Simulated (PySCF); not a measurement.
# C3H8BFO at 2 levels of theory: results, times and hardware

C3H8BFO (SMILES BOC(C)CF) has 14 atoms, and is taken here as neutral and with spin multiplicity 1. An NMR calculation at the PBE0/pcSseg-1 level (142 basis functions) needed 15 s in PySCF, on 1 thread of an Arm Neoverse V1. Every run below took under a minute.

Neighbour distances include: C–F 1.37 Å, C–O 1.41 Å, B–O 1.32 Å, C–C 1.53 Å. NMR calculations, run with PySCF 2.14.0 (with in-house routines). Settings: pcSseg-1 (142 functions); density fitting. Each one ran with 1 thread of an Arm Neoverse V1.

| Method | Mean C shielding (ppm) | Mean H shielding (ppm) | HOMO–LUMO gap (eV) | Wall time | Notes |
| --- | --- | --- | --- | --- | --- |
| B97-D | 114.7 | 28.29 | 6.06 | 20 s |  |
| PBE0 | 121.3 | 28.17 | 8.35 | 15 s | also field gradients |

No cost ratio is given, since the runs differ in settings.

Times are wall-clock times, each measured once on a shared host, where other jobs can slow it. Results belong to these settings; their convergence is not shown here.
